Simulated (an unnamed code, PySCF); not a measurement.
# The cost of calculations on C4H7BO

C4H7BO (SMILES CC#CBOC) has 13 atoms, and is taken here as neutral and with spin multiplicity 1. A run at the CCSD(T)/def2-SVP level (119 basis functions) finished in 25 s in the unnamed code, on 2 threads of an Intel Xeon at 2.7 GHz.

Neighbour distances include: C–O 1.41 Å, B–O 1.35 Å, C–C 1.22 to 1.45 Å, B–C 1.53 Å. Single points, run with the unnamed code. Hardware for each run: 2 threads of an Intel Xeon at 2.7 GHz.
- MP2 (def2-TZVPP, 284 functions; 6 frozen orbitals): 11 s; energy −256.16681 hartree, correlation energy −0.97873 hartree
- CCSD(T) (def2-SVP, 119 functions; 6 frozen orbitals): 25 s; energy −255.77678 hartree, correlation energy −0.87841 hartree

No ratio is drawn from the two times, since the runs differ in settings.

Another geometry was used too. Neighbour distances include: C–O 1.40 Å, B–O 1.33 Å, C–C 1.21 to 1.45 Å, B–C 1.52 Å. TDDFT calculation with polarisability, computed with PySCF 2.14.0 (with in-house routines). Settings: def2-SVPD (179 functions); density fitting; PBE0 (6 singlets and 2 triplets). Result: lowest singlet excitation 5.01 eV, HOMO–LUMO gap 6.82 eV.

Neighbour distances include: C–O 1.40 Å, B–O 1.33 Å, C–C 1.21 to 1.45 Å, B–C 1.52 Å. Single point, run with the unnamed code. Settings: def2-SVP (119 functions); no search from other starts. r²SCAN-D4 took 2.5 s on 2 threads of an Intel Xeon at 2.7 GHz. Result: energy −256.34800 hartree.

The CCSD(T)/def2-SVP run was launched with `dft run input.yaml --threads 2 --pin off --max-ram 4350MiB --events-out events.jsonl --progress --plain --runs-dir runs`.

Times are wall-clock times, each measured once on a host shared with other jobs, which makes it rough. The times of the unnamed code are those of a development build of December 2026. Unless noted, its times include a search for a lower state from other starts. The results hold for the settings shown, and need not be converged.
